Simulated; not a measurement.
# The cost of calculations on MgSb2P2H2O10

The system is a periodic cell of composition MgSb2P2H2O10. A run at the r²SCAN level (17 atoms, 5×5×3 k mesh) finished in 3.9 min, on 1 thread of an Arm Neoverse V1. Every run below took under five minutes.

Cell: 17 atoms, space group P1, edges of 5.207, 5.763 and 8.320 Å, angles of 72.7°, 78° and 83.2°, 13.69 Å³ per atom. Single points with forces, stress, populations and field gradients, run with an electronic-structure code. Settings: a 5×5×3 k mesh; no spin polarisation. Hardware for each run: 1 thread of an Arm Neoverse V1.

| Method | Basis | Gap (eV) | Pressure (GPa) | Largest force (eV/Å) | Wall time | Notes |
| --- | --- | --- | --- | --- | --- | --- |
| PBE | PAW, 420 eV | 3.82 | 0.4 | 0.156 | 2.2 min | also fields on a grid |
| r²SCAN | PAW, 500 eV | 4.19 | −4.2 | 0.679 | 3.9 min |  |

No ratio is drawn from the two times, since the runs differ in settings.

The r²SCAN run was launched with `dft run input.yaml --threads 1 --pin off --max-ram 2560MiB --backend cpu --events-out ev --progress --plain --runs-dir out`.

Times are wall-clock times, each measured once on a shared host, where other jobs can slow it. The program was a development build of December 2026, and later builds may differ in speed. Gaps are read on the k mesh, which can miss the band edges. The results hold for the settings shown, and need not be converged.
